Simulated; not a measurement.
# What HF and r²SCAN cost for SiN2H4

SiN2H4 (SMILES N1N[SiH2]1) has 7 atoms, and is taken here as neutral and with spin multiplicity 1. A run at the r²SCAN-D4/def2-SVP level (66 basis functions) took 0.86 s, on 2 threads of an Arm Neoverse V2.

Neighbour distances: Si–N 1.73 Å, N–N 1.50 Å, Si–H 1.45 Å, N–H 1.01 Å. Single points, run with an electronic-structure code. Hardware for each run: 2 threads of an Arm Neoverse V2.
- r²SCAN-D4 (def2-SVP, 66 functions; no search from other starts): 0.86 s; energy −401.06521 hartree
- HF (STO-3G, 23 functions): 0.06 s; energy −395.33020 hartree

No ratio is drawn from the two times, since the runs differ in settings.

The r²SCAN-D4/def2-SVP run was launched with `dft run input.yaml --threads 2 --pin off --max-ram 4350MiB --events-out events.jsonl --progress --plain --runs-dir runs`.

Times are wall-clock times, each measured once on a host shared with other jobs, which makes it rough. The times of the program are those of a development build of December 2026. Unless noted, its times include a search for a lower state from other starts. The results hold for the settings shown, and need not be converged.
